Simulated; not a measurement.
# Cu6 at 5 levels of theory: results, times and hardware

Cu6 has 6 atoms, and is taken here as neutral and with spin multiplicity 3, which need not be its ground state. A run at the PBE0-D4/def2-SVP level (186 basis functions) finished in 22 s, on 4 threads of an Arm Neoverse V1, building on an earlier run. Every run below took under a minute.

Neighbour distances: Cu–Cu 2.32 to 2.43 Å. Single points, computed with an electronic-structure code. Settings: unrestricted; no search from other starts. Each one ran with 4 threads of an Arm Neoverse V1.

| Method | Basis | Energy (hartree) | Wall time | Notes |
| --- | --- | --- | --- | --- |
| PBE-D4 | def2-SVP (186 functions) | −9840.36904 | 10 s | started from an earlier run |
| r²SCAN-D4 | def2-SVP (186 functions) | −9841.76823 | 26 s | started from an earlier run |
| HF | STO-3G (108 functions) | −9723.31924 | 59 s |  |
| PBE0-D4 | def2-SVP (186 functions) | −9840.35015 | 22 s | started from an earlier run |
| r²SCAN0-D4 | def2-SVP (186 functions) | −9841.43937 | 38 s | started from an earlier run |

No ratio to PBE-D4/def2-SVP is drawn for r²SCAN-D4/def2-SVP, PBE0-D4/def2-SVP or r²SCAN0-D4/def2-SVP, because of a start from an earlier run. ⟨S²⟩ of the unrestricted determinant reaches 9.71, against 2.00 for a pure spin state.

The PBE0-D4/def2-SVP run was launched with `dft run in.yaml --threads 4 --pin off --events-out ev --progress --plain --max-ram 4787MiB`.

Times are wall-clock times, each measured once on a shared host, where other jobs can slow it. The program was a development build of December 2026, and later builds may differ in speed. Results belong to these settings; their convergence is not shown here.
